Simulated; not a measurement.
# How long does CCSD(T) take for CH3GeInO?

CH3GeInO has 7 atoms, and is taken here as neutral and with spin multiplicity 1. A run at the CCSD(T)/def2-SVP level (101 basis functions) took 11 s, on 2 threads of an Arm Neoverse V1.

Neighbour distances include: In–Ge 3.15 Å, In–O 2.24 Å, Ge–O 2.04 Å, Ge–C 1.99 Å. Single points, computed with an electronic-structure code. Settings: core potential. Each one ran with 2 threads of an Arm Neoverse V1.

| Method | Basis | Energy (hartree) | Correlation energy (hartree) | Wall time | Notes |
| --- | --- | --- | --- | --- | --- |
| MP2 | def2-TZVPP (202 functions) | −2380.01976 | −0.93535 | 7.2 s | 15 frozen orbitals |
| CCSD(T) | def2-SVP (101 functions) | −2379.34842 | −0.67092 | 11 s | 15 frozen orbitals |

No ratio is drawn from the two times, since the runs differ in settings.

The CCSD(T)/def2-SVP run was launched with `dft run input.yaml --threads 2 --pin off --max-ram 4350MiB --events-out events.jsonl --progress --plain --runs-dir runs`.

Times are wall-clock times, each measured once on a host shared with other jobs, which makes it rough. The times of the program are those of a development build of December 2026. Unless noted, its times include a search for a lower state from other starts. Results belong to these settings; their convergence is not shown here.
